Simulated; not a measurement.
# What PBE and CCSDT(Q) cost for CHAlP

CHAlP has 4 atoms, and is taken here with a charge of +1 and with spin multiplicity 5, which need not be its ground state. A run at the CCSDT(Q)/cc-pVDZ level (55 basis functions) needed 91 s, on 1 thread of an Intel Xeon at 2.5 GHz.

Neighbour distances: Al–P 2.42 Å, C–P 1.74 Å, Al–C 1.87 Å, C–H 1.08 Å. Single points, run with an electronic-structure code. Settings: cc-pVDZ (55 functions); unrestricted. Each run used 1 thread of an Intel Xeon at 2.5 GHz.

| Method | Energy (hartree) | Correlation energy (hartree) | Wall time | Notes |
| --- | --- | --- | --- | --- |
| PBE | −621.66470 | – | 7.0 s |  |
| revPBE | −621.88841 | – | 7.0 s |  |
| r²SCAN | −621.93842 | – | 11 s |  |
| HF | −620.71341 | – | 3.3 s |  |
| B3LYP | −622.04359 | – | 8.5 s |  |
| HSE06 | −621.70938 | – | 10 s |  |
| ωB97M-V | −621.95758 | – | 14 s |  |
| B2PLYP | −621.71834 | – | 4.6 s | 11 frozen orbitals |
| RPA@PBE | −621.09296 | −0.40285 | 13 s | 11 frozen orbitals |
| CCSD(T) | −620.96735 | −0.25394 | 17 s | 11 frozen orbitals |
| CCSDT(Q) | −620.96956 | −0.25615 | 91 s | 11 frozen orbitals |

No ratio to PBE is drawn for the higher levels, because of searches for a lower state. CCSDT(Q) lies 2.21 millihartree below CCSD(T).

The CCSDT(Q) run was launched with `dft run in.yaml --threads 1 --pin off --events-out ev --progress --plain --max-ram 2393MiB`.

Times are wall-clock times, each measured once on a shared host, where other jobs can slow it. The program was a development build of December 2026, and later builds may differ in speed. Unless noted, its times include a search for a lower state from other starts. The results hold for the settings shown, and need not be converged.
